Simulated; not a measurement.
# The cost of calculations on C2H4FMg

C2H4FMg has 8 atoms, and is taken here with a charge of +1 and with spin multiplicity 3, which need not be its ground state. A run at the PBE0/def2-TZVPD level (185 basis functions) needed 19 s, on 1 thread of an Intel Xeon at 2.5 GHz (Skylake/Cascade Lake). Every run below took under a minute.

Neighbour distances: Mg–F 1.73 Å, Mg–C 2.51 Å, C–C 1.35 Å, C–H 1.10 Å. Single point, computed with an electronic-structure code. Settings: def2-TZVPD (185 functions); unrestricted. PBE0 took 19 s on 1 thread of an Intel Xeon at 2.5 GHz (Skylake/Cascade Lake). Result: energy −377.92402 hartree.

Another geometry was used too. Neighbour distances: Mg–F 1.70 Å, Mg–C 2.38 Å, C–C 1.36 Å, C–H 1.09 to 1.10 Å. Single point, computed with an electronic-structure code. Settings: def2-SVP (80 functions); unrestricted; no search from other starts. r²SCAN-D4 took 7.2 s on 1 thread of an Intel Xeon at 2.5 GHz (Skylake/Cascade Lake). Result: energy −377.82690 hartree.

The PBE0/def2-TZVPD run was launched with `dft run input.yaml --threads 1 --pin off --max-ram 2610MiB --events-out events.jsonl --progress --plain --runs-dir runs`.

Times are wall-clock times, each measured once on a shared host, where other jobs can slow it. The program was a development build of December 2026, and later builds may differ in speed. Unless noted, its times include a search for a lower state from other starts. The results hold for the settings shown, and need not be converged.
